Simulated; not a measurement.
# How long does CAM-B3LYP take for CH5GeN?

CH5GeN has 8 atoms, and is taken here with a charge of −1 and with spin multiplicity 2. A run at the CAM-B3LYP/def2-TZVPP level (180 basis functions) needed 11 s, on 2 threads of an Arm Neoverse V1. Every run below took under a minute.

Neighbour distances include: Ge–N 1.88 Å, Ge–C 1.92 Å, C–N 1.48 Å, Ge–H 1.52 to 1.53 Å. Single points, computed with an electronic-structure code. Settings: unrestricted; density fitting. Each one ran with 2 threads of an Arm Neoverse V1.
- CAM-B3LYP (def2-TZVPP, 180 functions): 11 s; energy −2172.85296 hartree
- r²SCANh-D4 (def2-mTZVPP, 104 functions): 5.5 s; energy −2172.68557 hartree

No cost ratio is given, since the runs differ in settings.

The CAM-B3LYP/def2-TZVPP run was launched with `dft run in.yaml --threads 2 --pin off --events-out ev --progress --plain --max-ram 4352MiB`.

Each time is the wall time of a single run on a host shared with other jobs, which makes it rough. The times of the program are those of a development build of December 2026. Unless noted, its times include a search for a lower state from other starts. The results hold for the settings shown, and need not be converged.
